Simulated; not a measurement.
C2H5FO2: results and run times by method

C2H5FO2 (SMILES OCOCF) has 10 atoms, and is taken here as neutral and with spin multiplicity 1. A run at the CCSD(T)/def2-TZVPP level (225 basis functions) needed 34 s, on 4 threads of an AMD EPYC 9R45 (Zen 5). Every run below took under a minute.

Neighbour distances: C–F 1.38 Å, C–O 1.37 to 1.41 Å, O–H 0.96 Å, C–H 1.09 Å. Single points, run with an electronic-structure code. Each run used 4 threads of an AMD EPYC 9R45 (Zen 5).

Method      Basis                       Energy (hartree)  Correlation energy (hartree)  HOMO–LUMO gap (eV)  Dipole (D)  Wall time  Notes
LDA         def2-TZVPP (225 functions)  −327.20298        –                             7.14                –           0.45 s
BLYP-D4     def2-TZVPP (225 functions)  −329.58249        –                             6.95                –           0.70 s
B97M-V      def2-TZVPP (225 functions)  −329.55546        –                             7.90                –           2.1 s
r²SCAN-D4   def2-TZVPP (225 functions)  −329.47971        –                             8.23                1.94        1.3 s      also forces
HSE06-D4    def2-TZVPP (225 functions)  −329.28110        –                             8.94                –           1.0 s
PBE0-D4     def2-TZVPP (225 functions)  −329.29660        –                             9.72                –           0.85 s
r²SCAN0-D4  def2-TZVPP (225 functions)  −329.43547        –                             10.51               –           1.2 s
B2PLYP      def2-TZVPP (225 functions)  −329.41973        –                             –                   –           1.6 s      5 frozen orbitals
MP2         def2-QZVPP (435 functions)  −329.10626        −1.15018                      –                   –           6.5 s      5 frozen orbitals
RPA@PBE     def2-TZVPP (225 functions)  −329.53774        −1.65735                      –                   –           1.6 s      5 frozen orbitals
CCSD(T)     def2-TZVPP (225 functions)  −329.06763        −1.12658                      –                   –           34 s       5 frozen orbitals

At the same numerical settings on the same kind of machine, B2PLYP/def2-TZVPP took about 0.72 times as long as B97M-V/def2-TZVPP, RPA@PBE/def2-TZVPP about 0.74 times and CCSD(T)/def2-TZVPP about 16 times. A ratio under one can come from fewer iterations or a quieter host. No ratio to B97M-V/def2-TZVPP is drawn for PBE0-D4/def2-TZVPP or MP2/def2-QZVPP, because of different settings or a very short run.

The CCSD(T)/def2-TZVPP run was launched with:
    dft run in.yaml --threads 4 --pin off --events-out ev --progress --plain --max-ram 10444MiB

Times are wall-clock times, each measured once on a shared host, where other jobs can slow it. The program was a development build of December 2026, and later builds may differ in speed. Unless noted, its times include a search for a lower state from other starts. The results hold for the settings shown, and need not be converged.
